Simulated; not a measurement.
# Si2: results and run times by method

Si2 has 2 atoms, and is taken here as neutral and with spin multiplicity 5, which need not be its ground state. A run at the CCSDT(Q)/aug-cc-pVTZ level (100 basis functions) finished in 7.0 s, on one NVIDIA H100 GPU and 2 threads of an AMD EPYC 7R13 (Zen 3).

Neighbour distances: Si–Si 2.40 Å. Single points, run with an electronic-structure code.

| Method | Basis | Energy (hartree) | Correlation energy (hartree) | Wall time | Hardware | Notes |
| --- | --- | --- | --- | --- | --- | --- |
| PBE | aug-cc-pVTZ (100 functions) | −578.53241 | – | 2.1 s | 1 × NVIDIA H100 + 2 threads, AMD EPYC 7R13 (Zen 3) | unrestricted |
| B97M-V | aug-cc-pVTZ (100 functions) | −578.67099 | – | 2.2 s | 1 × NVIDIA H100 + 2 threads, AMD EPYC 7R13 (Zen 3) | unrestricted |
| r²SCAN | aug-cc-pVTZ (100 functions) | −578.76832 | – | 2.7 s | 1 × NVIDIA H100 + 2 threads, AMD EPYC 7R13 (Zen 3) | unrestricted |
| HF | aug-cc-pVTZ (100 functions) | −577.74706 | – | 2.8 s | 1 thread, AMD EPYC 7R13 (Zen 3) | unrestricted |
| B3LYP | aug-cc-pVTZ (100 functions) | −578.85645 | – | 2.2 s | 1 × NVIDIA H100 + 2 threads, AMD EPYC 7R13 (Zen 3) | unrestricted |
| PBE0 | aug-cc-pVTZ (100 functions) | −578.58130 | – | 1.8 s | 1 × NVIDIA H100 + 2 threads, AMD EPYC 7R13 (Zen 3) | unrestricted |
| ωB97M-V | aug-cc-pVTZ (100 functions) | −578.77942 | – | 1.8 s | 1 × NVIDIA H100 + 2 threads, AMD EPYC 7R13 (Zen 3) | unrestricted |
| B2PLYP | aug-cc-pVTZ (100 functions) | −578.58060 | – | 1.6 s | 1 × NVIDIA H100 + 2 threads, AMD EPYC 7R13 (Zen 3) | 10 frozen orbitals; unrestricted |
| MP2 | 6-31G* (38 functions) | −577.79851 | −0.10625 | 1.1 s | 1 thread, Arm Neoverse V2 | 10 frozen orbitals; unrestricted; also forces |
| RPA@PBE | aug-cc-pVTZ (100 functions) | −578.04216 | −0.31185 | 2.8 s | 1 × NVIDIA H100 + 2 threads, AMD EPYC 7R13 (Zen 3) | 10 frozen orbitals; unrestricted |
| FIC-NEVPT4(SD)(6,8) | 6-31G (26 functions) | −577.74432 | – | 2.5 s | 1 thread, Arm Neoverse V2 | frozen core; restricted open-shell |
| CCSD(T) | aug-cc-pVTZ (100 functions) | −577.93102 | −0.18394 | 3.3 s | 1 × NVIDIA H100 + 2 threads, AMD EPYC 7R13 (Zen 3) | 10 frozen orbitals; unrestricted |
| CCSDT(Q) | aug-cc-pVTZ (100 functions) | −577.93373 | −0.18665 | 7.0 s | 1 × NVIDIA H100 + 2 threads, AMD EPYC 7R13 (Zen 3) | 10 frozen orbitals; unrestricted |

No ratio to PBE/aug-cc-pVTZ is drawn for the higher levels, because of different hardware or settings or searches for a lower state. CCSDT(Q)/aug-cc-pVTZ lies 2.71 millihartree below CCSD(T)/aug-cc-pVTZ.

Another geometry was used too. Neighbour distances: Si–Si 2.25 Å. Single points, computed with an electronic-structure code.

| Method | Basis | Energy (hartree) | Wall time | Hardware | Notes |
| --- | --- | --- | --- | --- | --- |
| PBE | cc-pVTZ (68 functions) | −578.52608 | 1.3 s | 1 thread, Arm Neoverse V2 | unrestricted |
| full CI | cc-pVDZ (36 functions) | −577.87876 | 1.8 min | 1 × NVIDIA H100 + 2 threads, AMD EPYC 7R13 (Zen 3) | 10 frozen orbitals; restricted open-shell |

No ratio is drawn from the two times, since the runs differ in hardware and settings.

The CCSDT(Q)/aug-cc-pVTZ run was launched with `dft run in.yaml --threads 2 --pin off --events-out ev --progress --plain --max-ram 16896MiB --backend cuda --devices 0, --max-vram 18GiB`.

Times are wall-clock times, each measured once on a host shared with other jobs, which makes it rough. Other jobs may have used the GPU too. The times of the program are those of a development build of December 2026. Unless noted, its times include a search for a lower state from other starts. The results hold for the settings shown, and need not be converged.
